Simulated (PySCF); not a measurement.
# Timings for C7H10OSi: ωB97X-D and PBE0

C7H10OSi (SMILES C#CC1C=CC[SiH]1OC) has 19 atoms, and is taken here as neutral and with spin multiplicity 1. An NMR calculation at the PBE0/pcSseg-1 level (210 basis functions) needed 1.7 min in PySCF, on 1 thread of an Intel Xeon at 2.5 GHz. Every run below took under five minutes.

Neighbour distances include: Si–O 1.66 Å, Si–C 1.88 to 1.92 Å, C–O 1.40 Å, C–C 1.21 to 1.52 Å. TDDFT calculation with polarisability, computed with PySCF 2.14.0 (with in-house routines). Settings: def2-SVPD (267 functions); density fitting; continuum solvent, benzene. ωB97X-D (6 singlets) took 2.4 min on 1 thread of an Intel Xeon at 2.5 GHz. Result: lowest singlet excitation 6.15 eV, HOMO–LUMO gap 10.75 eV.

The geometry is the same as above. NMR calculation, computed with PySCF 2.14.0 (with in-house routines). Settings: pcSseg-1 (210 functions); density fitting; continuum solvent, water. PBE0 took 1.7 min on 1 thread of an Intel Xeon at 2.5 GHz. Result: mean C shielding 107.0 ppm, mean H shielding 27.48 ppm, HOMO–LUMO gap 7.25 eV.

Times are wall-clock times, each measured once on a host shared with other jobs, which makes it rough. The results hold for the settings shown, and need not be converged.
